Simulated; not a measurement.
Timings for PbHOBr: PBE and r²SCAN

The system is a crystal of composition PbHOBr. A run at the r²SCAN level (16 atoms, 3×6×3 k mesh) took 29 s, on 1 thread of an Intel Xeon Platinum 8559C (Emerald Rapids). Every run below took under five minutes.

Cell: 16 atoms, space group Pnma, edges of 7.391, 4.088 and 10.021 Å, angles of 90°, 18.92 Å³ per atom. Single points with forces, stress, populations and field gradients, computed with an electronic-structure code. Settings: a 3×6×3 k mesh. Each one ran with 1 thread of an Intel Xeon Platinum 8559C (Emerald Rapids).

Method   Basis                           Gap (eV)  Pressure (GPa)  Largest force (eV/Å)  Wall time  Notes
PBE+SOC  fully relativistic PAW, 420 eV  2.79      1.7             0.058                 2.6 min    noncollinear spin; also fields on a grid
r²SCAN   PAW, 500 eV                     3.59      −0.1            0.431                 29 s       no spin polarisation

No cost ratio is given, since the runs differ in settings.

The r²SCAN run was launched with:
    dft run input.yaml --threads 1 --pin off --max-ram 3072MiB --backend cpu --events-out ev --progress --plain --runs-dir out

Each time is the wall time of a single run on a host shared with other jobs, which makes it rough. The program was a development build of December 2026, and later builds may differ in speed. With spin, its times can include a search for a lower state. Gaps are read on the k mesh, which can miss the band edges. Results belong to these settings; their convergence is not shown here.
